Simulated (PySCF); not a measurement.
# NH3OBr: results and run times by method

NH3OBr (SMILES NO.[Br-]) has 6 atoms, and is taken here with a charge of −1 and with spin multiplicity 1. An NMR calculation at the PBE0/aug-pcSseg-2 level (252 basis functions) took 52 s in PySCF, on 1 thread of an Arm Neoverse N1.

Neighbour distances: N–O 1.42 Å, O–H 0.99 Å, N–H 1.02 Å. No bond of normal length joins NH3O and Br, which come within 2.28 Å. TDDFT calculation with polarisability, run with PySCF 2.14.0 (with in-house routines). Settings: def2-TZVPD (161 functions); density fitting. CAM-B3LYP (6 singlets and 2 triplets) took 21 s on 1 thread of an Arm Neoverse N1. Result: lowest singlet excitation 5.28 eV, HOMO–LUMO gap 7.75 eV.

The geometry is the same as above. NMR calculation with field gradients and a triplet excitation, run with PySCF 2.14.0 (with in-house routines). Settings: aug-pcSseg-2 (252 functions); density fitting. PBE0 took 52 s on 1 thread of an Arm Neoverse N1. Result: mean H shielding 25.96 ppm, HOMO–LUMO gap 4.87 eV.

Each time is the wall time of a single run on a host shared with other jobs, which makes it rough. Results belong to these settings; their convergence is not shown here.
